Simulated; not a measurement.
# C4H7NOS at 5 levels of theory: results, times and hardware

C4H7NOS (SMILES Cc1cscn1.O) has 14 atoms, and is taken here as neutral and with spin multiplicity 1. A geometry optimisation at the B3LYP-D4/def2-TZVP level (265 basis functions) took 55 s, on 4 threads of an Intel Xeon 6975P-C (Granite Rapids).

Neighbour distances at the start include: C–S 1.73 to 1.74 Å, C–N 1.31 to 1.38 Å, C–C 1.38 to 1.50 Å, O–H 0.98 to 0.99 Å. No bond of normal length joins C4H5NS and H2O, which come within 1.91 Å. Geometry optimisations, run with an electronic-structure code.
- PBE-D4 (def2-SVP, 137 functions): 26 s on 4 threads of an Arm Neoverse V1; energy −683.96552 hartree, dipole 3.20 D
- r²SCAN-D4 (def2-TZVP, 265 functions): 47 s on 4 threads of an Intel Xeon 6975P-C (Granite Rapids); energy −684.75277 hartree, dipole 3.32 D
- HF (6-31G*, 123 functions): 39 s on 4 threads of an Arm Neoverse V1; energy −682.35020 hartree, dipole 3.20 D
- B3LYP-D4 (def2-TZVP, 265 functions): 55 s on 4 threads of an Intel Xeon 6975P-C (Granite Rapids); energy −684.97586 hartree, dipole 3.46 D
- PBE0-D4 (def2-TZVP, 265 functions): 2.0 min on 4 threads of an Arm Neoverse V2; energy −684.47678 hartree, dipole 3.44 D

No ratio to PBE-D4/def2-SVP is drawn for r²SCAN-D4/def2-TZVP, B3LYP-D4/def2-TZVP or PBE0-D4/def2-TZVP, since the runs differ in hardware and settings.

The B3LYP-D4/def2-TZVP run was launched with `dft run input.yaml --threads 4 --pin off --max-ram 10240MiB --backend cpu --events-out ev --progress --plain --runs-dir out`.

Each time is the wall time of a single run on a host shared with other jobs, which makes it rough. The times of the program are those of a development build of December 2026. Unless noted, its times include a search for a lower state from other starts. Results belong to these settings; their convergence is not shown here.
